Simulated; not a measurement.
# How long does RPA@PBE take for C20H12F6O3?

C20H12F6O3 (SMILES FC(F)(F)Oc1ccc(Oc2ccc(Oc3ccc(C(F)(F)F)cc3)cc2)cc1) has 41 atoms, and is taken here as neutral and with spin multiplicity 1. A run at the RPA@PBE/def2-SVP level (466 basis functions) needed 12 s, on one NVIDIA H100 GPU and 2 threads of an AMD EPYC 7R13 (Zen 3), building on an earlier run. Every run below took under a minute.

Neighbour distances: C–F 1.33 to 1.36 Å, C–O 1.36 to 1.40 Å, C–C 1.40 to 1.51 Å, C–H 1.10 Å. Single points, computed with an electronic-structure code. Settings: no search from other starts; started from an earlier run. Each one ran with one NVIDIA H100 GPU and 2 threads of an AMD EPYC 7R13 (Zen 3).

| Method | Basis | Energy (hartree) | Correlation energy (hartree) | HOMO–LUMO gap (eV) | Dipole (D) | Wall time | Notes |
| --- | --- | --- | --- | --- | --- | --- | --- |
| PBE-D4 | def2-TZVP (971 functions) | −1593.03625 | – | 3.43 | 1.53 | 17 s | density fitting; also forces |
| r²SCAN-D4 | def2-TZVP (971 functions) | −1593.97782 | – | 3.74 | – | 14 s | density fitting |
| HF | def2-TZVP (971 functions) | −1586.19101 | – | 10.76 | – | 12 s | density fitting |
| BHLYP-D4 | def2-TZVP (971 functions) | −1593.98153 | – | 7.13 | – | 19 s | density fitting |
| PBE0-D4 | def2-TZVP (971 functions) | −1593.06686 | – | 5.29 | 1.46 | 15 s | density fitting; also forces |
| r²SCAN0-D4 | def2-TZVP (971 functions) | −1593.76160 | – | 5.48 | – | 15 s | density fitting |
| MP2 | def2-SVP (466 functions) | −1588.56281 | −4.21237 | – | – | 10 s | 29 frozen orbitals |
| RPA@PBE | def2-SVP (466 functions) | −1590.43205 | −6.32382 | – | – | 12 s | 29 frozen orbitals |

No ratio to PBE-D4/def2-TZVP is drawn for the higher levels, because of different settings or a start from an earlier run. A busy host probably lengthened the runs of HF/def2-TZVP, BHLYP-D4/def2-TZVP and r²SCAN0-D4/def2-TZVP.

The RPA@PBE/def2-SVP run was launched with `dft run in.yaml --threads 2 --pin off --events-out ev --progress --plain --max-ram 32768MiB --backend cuda --devices 0, --max-vram 18GiB`.

Each time is the wall time of a single run on a shared host, where other jobs can slow it. Other jobs may have used the GPU too. The program was a development build of December 2026, and later builds may differ in speed. Results belong to these settings; their convergence is not shown here.
